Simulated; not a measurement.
# The cost of calculations on C8H18GeO3

C8H18GeO3 has 30 atoms, and is taken here with a charge of +1 and with spin multiplicity 2. A run at the PBE0-D4/def2-SVP level (276 basis functions) finished in 33 s, on 4 threads of an Arm Neoverse V2. Every run below took under five minutes.

Neighbour distances include: Ge–O 1.76 to 1.78 Å, Ge–C 1.92 Å, C–O 1.42 Å, C–C 1.34 to 1.52 Å. Single points, run with an electronic-structure code. Settings: def2-SVP (276 functions); unrestricted; no search from other starts. Hardware for each run: 4 threads of an Arm Neoverse V2.

| Method | Energy (hartree) | Wall time | Notes |
| --- | --- | --- | --- |
| PBE-D4 | −2616.45007 | 14 s | started from an earlier run |
| B97M-V | −2616.93940 | 66 s | started from an earlier run |
| PBE0-D4 | −2616.53262 | 33 s |  |

No ratio to PBE-D4 is drawn for B97M-V or PBE0-D4, because of different settings or a start from an earlier run.

The PBE0-D4 run was launched with `dft run in.yaml --threads 4 --pin off --events-out ev --progress --plain --max-ram 6963MiB`.

Each time is the wall time of a single run on a host shared with other jobs, which makes it rough. The times of the program are those of a development build of December 2026. Results belong to these settings; their convergence is not shown here.
